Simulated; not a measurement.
# How long does r²SCAN take for CH3F2GeSi?

CH3F2GeSi has 8 atoms, and is taken here with a charge of +1 and with spin multiplicity 1. A run at the r²SCAN-D4/def2-SVP level (107 basis functions) took 0.98 s, on 2 threads of an Intel Xeon 6975P-C (Granite Rapids). Every run below took under ten seconds.

Neighbour distances include: Ge–F 1.79 Å, Ge–C 2.21 Å, Si–F 1.58 Å, Si–C 1.83 Å. Single points, computed with an electronic-structure code. Each one ran with 2 threads of an Intel Xeon 6975P-C (Granite Rapids).
- r²SCAN-D4 (def2-SVP, 107 functions; no search from other starts): 0.98 s; energy −2605.19257 hartree, HOMO–LUMO gap 3.44 eV
- HF (STO-3G, 45 functions): 0.18 s; energy −2572.38606 hartree

No ratio is drawn from the two times, since the runs differ in settings.

The r²SCAN-D4/def2-SVP run was launched with `dft run input.yaml --threads 2 --pin off --max-ram 4350MiB --events-out events.jsonl --progress --plain --runs-dir runs`.

Times are wall-clock times, each measured once on a host shared with other jobs, which makes it rough. The program was a development build of December 2026, and later builds may differ in speed. Unless noted, its times include a search for a lower state from other starts. Results belong to these settings; their convergence is not shown here.
